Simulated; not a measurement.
# How long does HSE06 take for PdSi53?

The system is a supercell of composition PdSi53. A run at the HSE06 level (54 atoms, 1×1×1 shifted k mesh) finished in 11 s, on one NVIDIA H100 GPU and 4 threads of an AMD EPYC 7R13 (Zen 3), building on an earlier run.

Cell: 54 atoms, edges of 11.603 Å, angles of 60°, 20.46 Å³ per atom. Single points with forces, computed with an electronic-structure code. Settings: no spin polarisation. Hardware for each run: one NVIDIA H100 GPU and 4 threads of an AMD EPYC 7R13 (Zen 3).
- PBE (plane waves to 420 eV with PAW (an earlier set); 2×2×2 shifted mesh; started from an earlier run; also populations and analysis of states): 4.9 s; gap 0.14 eV, largest force 0.003 eV/Å
- r²SCAN (plane waves to 500 eV with PAW (an earlier set); 2×2×2 shifted mesh): 5.0 s; gap 0.14 eV, largest force 0.010 eV/Å
- HSE06 (plane waves to 420 eV with PAW (an earlier set); 1×1×1 shifted mesh; started from an earlier run; also populations and analysis of states): 11 s; largest force 1.175 eV/Å

No ratio to PBE is drawn for r²SCAN or HSE06, since the runs differ in settings. At one k point in this cell, the results of HSE06 may be off.

Times are wall-clock times, each measured once on a shared host, where other jobs can slow it. Other jobs may have used the GPU too. The times of the program are those of a development build of December 2026. Gaps lie between the cell's highest filled and lowest empty level on the k mesh. Results belong to these settings; their convergence is not shown here.
